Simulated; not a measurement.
# How long does B3LYP take for C5H5FMoN2O2?

C5H5FMoN2O2 has 16 atoms, and is taken here with a charge of +1 and with spin multiplicity 2. A run at the B3LYP-D4/def2-TZVP level (380 basis functions) finished in 7.5 s, on one NVIDIA H100 GPU and 2 threads of an AMD EPYC 7R13 (Zen 3), building on an earlier run. Every run below took under ten seconds.

Neighbour distances include: Mo–F 1.94 Å, Mo–N 1.83 Å, Mo–C 2.33 to 2.43 Å, N–O 1.18 Å. Single points, computed with an electronic-structure code. Settings: def2-TZVP (380 functions); unrestricted; no search from other starts; core potential. Each one ran with one NVIDIA H100 GPU and 2 threads of an AMD EPYC 7R13 (Zen 3).

| Method | Energy (hartree) | Wall time | Notes |
| --- | --- | --- | --- |
| LDA | −617.11692 | 4.0 s | started from an earlier run |
| PBE-D4 | −620.99710 | 4.2 s | started from an earlier run |
| r²SCAN-D4 | −621.29871 | 8.5 s | started from an earlier run |
| B3LYP-D4 | −621.54245 | 7.5 s | started from an earlier run |
| LC-ωPBE | −621.10669 | 7.5 s | started from an earlier run |
| PBE0-D4 | −620.89517 | 8.5 s |  |

No ratio to PBE-D4 is drawn for the higher levels, because of different settings or a start from an earlier run.

The B3LYP-D4 run was launched with `dft run in.yaml --threads 2 --pin off --events-out ev --progress --plain --max-ram 22528MiB --backend cuda --devices 0, --max-vram 18GiB`.

Each time is the wall time of a single run on a shared host, where other jobs can slow it. Other jobs may have used the GPU too. The program was a development build of December 2026, and later builds may differ in speed. Results belong to these settings; their convergence is not shown here.
